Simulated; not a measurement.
# What HF and r²SCAN cost for InSi2H3OF2

InSi2H3OF2 has 9 atoms, and is taken here as neutral and with spin multiplicity 1. A run at the r²SCAN-D4/def2-SVP level (119 basis functions) finished in 1.9 s, on 2 threads of an Intel Xeon Platinum 8375C (Ice Lake). Every run below took under ten seconds.

Neighbour distances include: In–Si 2.98 Å, In–O 2.17 Å, Si–F 1.66 Å, Si–O 1.56 Å. Single points, computed with an electronic-structure code. Each one ran with 2 threads of an Intel Xeon Platinum 8375C (Ice Lake).
- r²SCAN-D4 (def2-SVP, 119 functions; no search from other starts; core potential): 1.9 s; energy −1045.47503 hartree, HOMO–LUMO gap 3.11 eV
- HF (STO-3G, 63 functions): 0.64 s; energy −6525.72009 hartree

No cost ratio is given, since the runs differ in settings.

The r²SCAN-D4/def2-SVP run was launched with `dft run input.yaml --threads 2 --pin off --max-ram 4350MiB --events-out events.jsonl --progress --plain --runs-dir runs`.

Times are wall-clock times, each measured once on a shared host, where other jobs can slow it. The program was a development build of December 2026, and later builds may differ in speed. Unless noted, its times include a search for a lower state from other starts. Results belong to these settings; their convergence is not shown here.
